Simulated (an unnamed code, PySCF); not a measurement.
# How long does PBE0 take for C5H6BFO2?

C5H6BFO2 (SMILES FCC#CB1OCCO1) has 15 atoms, and is taken here as neutral and with spin multiplicity 1. An NMR calculation at the PBE0/pcSseg-1 level (183 basis functions) finished in 30 s in PySCF, on 1 thread of an Arm Neoverse V1.

Neighbour distances include: C–F 1.38 Å, C–O 1.41 Å, B–O 1.36 to 1.37 Å, C–C 1.20 to 1.55 Å. NMR calculations with field gradients, computed with PySCF 2.14.0 (with in-house routines). Settings: density fitting. Hardware for each run: 1 thread of an Arm Neoverse V1.

| Method | Basis | Mean C shielding (ppm) | Mean H shielding (ppm) | HOMO–LUMO gap (eV) | Wall time | Notes |
| --- | --- | --- | --- | --- | --- | --- |
| PBE | pcseg-1 (156 functions) | 111.1 | 26.56 | 4.67 | 17 s | continuum solvent, acetone; also a triplet excitation |
| PBE0 | pcSseg-1 (183 functions) | 104.9 | 26.92 | 7.20 | 30 s | also fields on a grid |

No cost ratio is given, since the runs differ in settings.

Another geometry was used too. Neighbour distances include: C–F 1.38 Å, C–O 1.41 Å, B–O 1.36 Å, C–C 1.20 to 1.55 Å. Single point, computed with the unnamed code. Settings: def2-SVP (156 functions); no search from other starts. r²SCAN-D4 result: energy −468.70283 hartree.

The r²SCAN-D4/def2-SVP run was launched with `dft run input.yaml --threads 4 --pin off --max-ram 7830MiB --events-out events.jsonl --progress --plain --runs-dir runs`.

Each time is the wall time of a single run on a host shared with other jobs, which makes it rough. The results hold for the settings shown, and need not be converged.
